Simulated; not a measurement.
# C51H30N2: results and run times by method

C51H30N2 (SMILES CN(C)c1ccc(C#Cc2ccc(C#Cc3ccc(C#Cc4ccc(C#Cc5ccc(C#Cc6ccc(C#CC#N)cc6)cc5)cc4)cc3)cc2)cc1) has 83 atoms, and is taken here as neutral and with spin multiplicity 3, which need not be its ground state. A run at the PBE0-D4/def2-SVP level (892 basis functions) finished in 60 s, on one NVIDIA H100 GPU and 4 threads of an AMD EPYC 7R13 (Zen 3).

Neighbour distances: C–N 1.18 to 1.45 Å, C–C 1.23 to 1.43 Å, C–H 1.10 to 1.11 Å. Single points, run with an electronic-structure code. Settings: def2-SVP (892 functions); unrestricted; no search from other starts; density fitting. Each run used one NVIDIA H100 GPU and 4 threads of an AMD EPYC 7R13 (Zen 3).
- PBE-D4 (started from an earlier run): 12 s; energy −2066.66018 hartree
- PBE0-D4: 60 s; energy −2066.75633 hartree

No cost ratio is given, since the runs differ in settings.

The PBE0-D4 run was launched with `dft run in.yaml --threads 4 --pin off --events-out ev --progress --plain --max-ram 66560MiB --backend cuda --devices 0, --max-vram 37GiB`.

Each time is the wall time of a single run on a shared host, where other jobs can slow it. Other jobs may have used the GPU too. The program was a development build of December 2026, and later builds may differ in speed. Results belong to these settings; their convergence is not shown here.
